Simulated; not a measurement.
# C7H12: results and run times by method

C7H12 has 19 atoms, and is taken here with a charge of +1 and with spin multiplicity 2. A run at the CCSD(T)/def2-TZVPP level (385 basis functions) took 3.1 min, on one NVIDIA H100 GPU and 2 threads of an AMD EPYC 7R13 (Zen 3). Every run below took under five minutes.

Neighbour distances: C–C 1.53 to 1.55 Å, C–H 1.09 Å. Single points, run with an electronic-structure code. Settings: unrestricted. Each run used one NVIDIA H100 GPU and 2 threads of an AMD EPYC 7R13 (Zen 3).

| Method | Basis | Energy (hartree) | Correlation energy (hartree) | Wall time | Notes |
| --- | --- | --- | --- | --- | --- |
| PBE-D4 | def2-TZVPP (385 functions) | −273.34565 | – | 16 s |  |
| r²SCAN-D4 | def2-TZVPP (385 functions) | −273.54372 | – | 21 s |  |
| B3LYP-D4 | def2-TZVPP (385 functions) | −273.72937 | – | 9.5 s |  |
| PBE0-D4 | def2-TZVPP (385 functions) | −273.38174 | – | 7.0 s |  |
| ωB97M-V | def2-TZVPP (385 functions) | −273.54960 | – | 12 s |  |
| B2PLYP | def2-TZVPP (385 functions) | −273.43201 | – | 12 s | 7 frozen orbitals |
| MP2 | def2-QZVPP (759 functions) | −273.04032 | −1.24503 | 52 s | 7 frozen orbitals |
| CCSD(T) | def2-TZVPP (385 functions) | −273.08010 | −1.29696 | 3.1 min | 7 frozen orbitals |

No ratio to PBE-D4/def2-TZVPP is drawn for the higher levels, because of different settings or searches for a lower state. The T1 diagnostic reaches 0.051, so coupled cluster is less dependable here than usual.

The CCSD(T)/def2-TZVPP run was launched with `dft run in.yaml --threads 2 --pin off --events-out ev --progress --plain --max-ram 32768MiB --backend cuda --devices 0, --max-vram 18GiB`.

Times are wall-clock times, each measured once on a shared host, where other jobs can slow it. Other jobs may have used the GPU too. The program was a development build of December 2026, and later builds may differ in speed. Unless noted, its times include a search for a lower state from other starts. The results hold for the settings shown, and need not be converged.
